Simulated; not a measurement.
# The cost of calculations on Ge4H6

Ge4H6 has 10 atoms, and is taken here with a charge of +1 and with spin multiplicity 2. A run at the PBE0-D4/def2-TZVP level (228 basis functions) took 11 s, on 4 threads of an Intel Xeon Platinum 8223CL.

Neighbour distances: Ge–Ge 2.46 Å, Ge–H 1.55 to 1.58 Å. Single points, computed with an electronic-structure code. Settings: def2-TZVP (228 functions); unrestricted; no search from other starts. Each run used 4 threads of an Intel Xeon Platinum 8223CL.

| Method | Energy (hartree) | Wall time | Notes |
| --- | --- | --- | --- |
| PBE-D4 | −8310.08147 | 4.5 s | started from an earlier run |
| CAM-B3LYP-D4 | −8311.80471 | 13 s | started from an earlier run |
| PBE0-D4 | −8310.29433 | 11 s |  |

No ratio to PBE-D4 is drawn for CAM-B3LYP-D4 or PBE0-D4, because of different settings or a start from an earlier run.

The PBE0-D4 run was launched with `dft run in.yaml --threads 4 --pin off --events-out ev --progress --plain --max-ram 8704MiB`.

Each time is the wall time of a single run on a host shared with other jobs, which makes it rough. The times of the program are those of a development build of December 2026. Results belong to these settings; their convergence is not shown here.
